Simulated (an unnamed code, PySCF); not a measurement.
C4H13NSi: results and run times by method

C4H13NSi (SMILES C[SiH2]NC(C)C) has 19 atoms, and is taken here as neutral and with spin multiplicity 1. A run at the CCSD(T)/def2-SVP level (153 basis functions) needed 9.0 s in the unnamed code, on 4 threads of an AMD EPYC 9R45 (Zen 5).

Neighbour distances include: Si–N 1.74 Å, Si–C 1.89 Å, C–N 1.46 Å, C–C 1.53 to 1.54 Å. Single points, computed with the unnamed code. Hardware for each run: 4 threads of an AMD EPYC 9R45 (Zen 5).

Method   Basis                       Energy (hartree)  Correlation energy (hartree)  Wall time  Notes
MP2      def2-TZVPP (379 functions)  −503.60019        −1.05059                      3.3 s      10 frozen orbitals
CCSD(T)  def2-SVP (153 functions)    −503.17422        −0.96490                      9.0 s      10 frozen orbitals

No cost ratio is given, since the runs differ in settings.

Another geometry was used too. Neighbour distances include: Si–N 1.74 Å, Si–C 1.88 Å, C–N 1.45 Å, C–C 1.52 to 1.53 Å. NMR calculation, run with PySCF 2.14.0 (with in-house routines). Settings: pcSseg-1 (174 functions); density fitting; ωB97X-D. Result: mean C shielding 161.2 ppm, mean H shielding 29.87 ppm, HOMO–LUMO gap 11.34 eV.

Another geometry was used too. Neighbour distances include: Si–N 1.72 Å, Si–C 1.91 Å, C–N 1.45 Å, C–C 1.53 Å. Single point, run with the unnamed code. Settings: def2-SVP (153 functions); no search from other starts. r²SCAN-D4 took 0.74 s on 4 threads of an AMD EPYC 9R45 (Zen 5). Result: energy −504.11261 hartree.

The CCSD(T)/def2-SVP run was launched with:
    dft run input.yaml --threads 4 --pin off --max-ram 7830MiB --events-out events.jsonl --progress --plain --runs-dir runs

Each time is the wall time of a single run on a shared host, where other jobs can slow it. The unnamed code was a development build of December 2026, and later builds may differ in speed. Unless noted, its times include a search for a lower state from other starts. The results hold for the settings shown, and need not be converged.
